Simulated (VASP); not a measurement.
What PBE and HSE06 cost for RhCu2SnS4

The system is a crystal of composition RhCu2SnS4. A run at the HSE06 level (8 atoms, 2×2×2 k mesh) finished in 33 min in VASP, with 1 MPI rank on an Intel Xeon.

Cell: 8 atoms, space group I-42m, edges of 5.355, 5.355 and 6.557 Å, angles of 65.9°, 65.9° and 90°, 19.19 Å³ per atom. Single points with forces and stress, run with VASP 6.6.1. Settings: plane waves to 520 eV with PAW (Cu, Rh_pv, S, Sn_d); no spin polarisation.

Method  k mesh  Gap (eV)  Pressure (GPa)  Largest force (eV/Å)  Wall time  Hardware
PBE     4×4×4   none      4.2             0.794                 2.1 min    1 MPI rank, Intel Xeon Platinum 8259CL (Cascade Lake)
HSE06   2×2×2   none      1.1             0.554                 33 min     1 MPI rank, Intel Xeon

No ratio is drawn from the two times, since the runs differ in hardware and settings. The forces show that the atoms are well away from equilibrium. The time of HSE06 includes a first step with PBE, which took 40 s.

Each step of the HSE06 run was launched with:
    mpirun -np 1 vasp_std > vasp.out

Each time is the wall time of a single run on a host shared with other jobs, which makes it rough. The 2×2×2 mesh is coarse, and a denser one would cost more. The results hold for the settings shown, and need not be converged.
